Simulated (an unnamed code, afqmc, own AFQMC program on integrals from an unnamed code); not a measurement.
# How long does CCSDT(Q) take for N2?

N2 has 2 atoms, and is taken here as neutral and with spin multiplicity 5, which need not be its ground state. A run at the CCSDT(Q)/aug-cc-pVTZ level (92 basis functions) took 22 s in the unnamed code, on one NVIDIA H100 GPU and 2 threads of an AMD EPYC 7R13 (Zen 3).

Neighbour distances: N–N 1.41 Å. Single points, computed with the unnamed code. Settings: aug-cc-pVTZ (92 functions); unrestricted.

| Method | Energy (hartree) | Correlation energy (hartree) | Wall time | Hardware | Notes |
| --- | --- | --- | --- | --- | --- |
| PBE | −109.08960 | – | 4.1 s | 1 × NVIDIA H100 + 2 threads, AMD EPYC 7R13 (Zen 3) |  |
| revPBE | −109.19291 | – | 1.8 s | 1 × NVIDIA H100 + 2 threads, AMD EPYC 7R13 (Zen 3) |  |
| r²SCAN | −109.16993 | – | 2.7 s | 1 × NVIDIA H100 + 2 threads, AMD EPYC 7R13 (Zen 3) | also forces |
| HF | −108.74481 | – | 0.52 s | 1 thread, AMD EPYC 7R13 (Zen 3) |  |
| B3LYP | −109.22090 | – | 2.8 s | 1 × NVIDIA H100 + 2 threads, AMD EPYC 7R13 (Zen 3) |  |
| PBE0 | −109.10227 | – | 3.0 s | 1 × NVIDIA H100 + 2 threads, AMD EPYC 7R13 (Zen 3) | also forces |
| ωB97M-V | −109.18952 | – | 6.0 s | 1 × NVIDIA H100 + 2 threads, AMD EPYC 7R13 (Zen 3) | also forces |
| B2PLYP | −109.14389 | – | 3.3 s | 1 × NVIDIA H100 + 2 threads, AMD EPYC 7R13 (Zen 3) | 2 frozen orbitals |
| RPA@PBE | −109.18926 | −0.46030 | 4.3 s | 1 × NVIDIA H100 + 2 threads, AMD EPYC 7R13 (Zen 3) | 2 frozen orbitals |
| CCSD(T) | −109.02710 | −0.28229 | 13 s | 1 × NVIDIA H100 + 2 threads, AMD EPYC 7R13 (Zen 3) | 2 frozen orbitals; also forces |
| CCSDT(Q) | −109.02853 | −0.28371 | 22 s | 1 × NVIDIA H100 + 2 threads, AMD EPYC 7R13 (Zen 3) | 2 frozen orbitals |

No ratio to PBE is drawn for the higher levels, because of different settings or searches for a lower state. CCSDT(Q) lies 1.43 millihartree below CCSD(T).

Another geometry was used too. Neighbour distances: N–N 1.27 Å. The geometry need not be a minimum. Single points, run with the unnamed code.

| Method | Basis | Energy (hartree) | Wall time | Hardware | Notes |
| --- | --- | --- | --- | --- | --- |
| PBE | cc-pVTZ (60 functions) | −109.03005 | 2.5 s | 1 thread, Arm Neoverse V1 | unrestricted |
| FIC-NEVPT4(SD)(10,7) | def2-SVP (28 functions) | −108.76895 | 0.66 s | 1 thread, Arm Neoverse V1 | frozen core; restricted open-shell |
| full CI | 6-31G (18 functions) | −108.71548 | 15 s | 1 thread, Arm Neoverse V2 | 2 frozen orbitals; restricted open-shell |
| full CI | 6-31G (18 functions) | −108.71548 | 11 s | 1 × NVIDIA H100 + 1 thread, AMD EPYC 7R13 (Zen 3) | 2 frozen orbitals; restricted open-shell |

No ratio to PBE/cc-pVTZ is drawn for FIC-NEVPT4(SD)(10,7)/def2-SVP, full CI/6-31G (CPU) or full CI/6-31G (GPU), since the runs differ in hardware or settings.

The geometry is the same as just above. Single point, run with afqmc (an in-house AFQMC program). Settings: cc-pVDZ (28 functions); unrestricted; 10 correlated electrons; integrals made beforehand. AFQMC/CISD (phaseless, with the CISD trial state; statistical error 0.08 millihartree) result: energy −108.87535 hartree.

The CCSDT(Q)/aug-cc-pVTZ run was launched with `dft run in.yaml --threads 2 --pin off --events-out ev --progress --plain --max-ram 16896MiB --backend cuda --devices 0, --max-vram 18GiB`.

Times are wall-clock times, each measured once on a host shared with other jobs, which makes it rough. Other jobs may have used the GPU too. The unnamed code was a development build of December 2026, and later builds may differ in speed. Unless noted, its times include a search for a lower state from other starts. Results belong to these settings; their convergence is not shown here.
